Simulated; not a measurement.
# The cost of calculations on TiMo23S47

The system is a supercell of composition TiMo23S47 with a charge of −1 per cell. A run at the r²SCAN level (71 atoms, 1×1×1 shifted k mesh) finished in 15 s, on one NVIDIA H100 GPU and 4 threads of an AMD EPYC 7R13 (Zen 3). Every run below took under a minute.

Cell: 71 atoms, edges of 10.816, 10.816 and 12.083 Å, angles of 90°, 90° and 120°, 17.24 Å³ per atom. Single points with forces, run with an electronic-structure code. Settings: spin-polarised; total moment held. Hardware for each run: one NVIDIA H100 GPU and 4 threads of an AMD EPYC 7R13 (Zen 3).
- PBE (plane waves to 420 eV with PAW (an earlier set); 2×2×2 shifted mesh; started from an earlier run; also populations, field gradients and analysis of states): 23 s; gap 0.05 eV, largest force 0.186 eV/Å, net moment 1.00 μB
- r²SCAN (plane waves to 500 eV with PAW (an earlier set); 1×1×1 shifted mesh): 15 s; gap 0.39 eV, largest force 0.209 eV/Å, net moment 1.00 μB

No cost ratio is given, since the runs differ in settings.

Each time is the wall time of a single run on a host shared with other jobs, which makes it rough. Other jobs may have used the GPU too. The program was a development build of December 2026, and later builds may differ in speed. With spin, its times can include a search for a lower state. Gaps lie between the cell's highest filled and lowest empty level on the k mesh. Some runs may not have reached the lowest state. Results belong to these settings; their convergence is not shown here.
